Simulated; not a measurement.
# Ge48CH16F4 at 4 levels of theory: results, times and hardware

The system is a slab of composition Ge48CH16F4. A run at the HSE06-D3(BJ) level (69 atoms, 1×1×1 k mesh) needed 15 s, on one NVIDIA H100 GPU and 4 threads of an AMD EPYC 7R13 (Zen 3).

Cell: 69 atoms, edges of 11.316, 11.316 and 23.742 Å, angles of 90°. Single points, computed with an electronic-structure code. Settings: a 1×1×1 k mesh; no spin polarisation. Hardware for each run: one NVIDIA H100 GPU and 4 threads of an AMD EPYC 7R13 (Zen 3).

| Method | Basis | Gap (eV) | Largest force (eV/Å) | Wall time | Notes |
| --- | --- | --- | --- | --- | --- |
| PBE | PAW, 420 eV | 0.58 | 0.264 | 4.2 s | also forces |
| RPBE | PAW, 420 eV | 0.61 | 0.371 | 3.4 s | also forces |
| r²SCAN | PAW, 500 eV | 0.75 | 0.614 | 6.2 s | also forces |
| HSE06-D3(BJ) | PAW, 420 eV | 1.11 | – | 15 s |  |

No ratio to PBE is drawn for r²SCAN or HSE06-D3(BJ), since the runs differ in settings. The gap is 0.53 eV wider with HSE06-D3(BJ) than with PBE.

Times are wall-clock times, each measured once on a host shared with other jobs, which makes it rough. Other jobs may have used the GPU too. The times of the program are those of a development build of December 2026. Gaps lie between the cell's highest filled and lowest empty level on the k mesh. Results belong to these settings; their convergence is not shown here.
